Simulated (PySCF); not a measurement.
# TaOCl4 at 4 levels of theory: results, times and hardware

TaOCl4 has 6 atoms, and is taken here with a charge of −1 and with spin multiplicity 1. A run at the B3LYP level (118 basis functions) needed 7.8 s in PySCF, on 2 threads of an Arm Neoverse V1, building on an earlier run.

Neighbour distances: Ta–Cl 2.37 to 2.54 Å, Ta–O 1.76 Å. Single points with forces, run with PySCF 2.14.0. Settings: Ta def2-SVP with ECP60, O def2-SVP, Cl def2-SVP (118 functions); density fitting; started from an earlier run. Hardware for each run: 2 threads of an Arm Neoverse V1.

| Method | Energy (hartree) | HOMO–LUMO gap (eV) | Wall time |
| --- | --- | --- | --- |
| BLYP | −1972.77571 | 3.56 | 7.6 s |
| TPSS | −1972.92972 | 3.81 | 11 s |
| B3LYP | −1972.88645 | 5.20 | 7.8 s |
| CAM-B3LYP | −1972.78869 | 8.04 | 11 s |

No ratio to BLYP is drawn for TPSS, B3LYP or CAM-B3LYP, because of a start from an earlier run.

The B3LYP run was launched with `OMP_NUM_THREADS=2 python run.py`.

Times are wall-clock times, each measured once on a shared host, where other jobs can slow it. The results hold for the settings shown, and need not be converged.
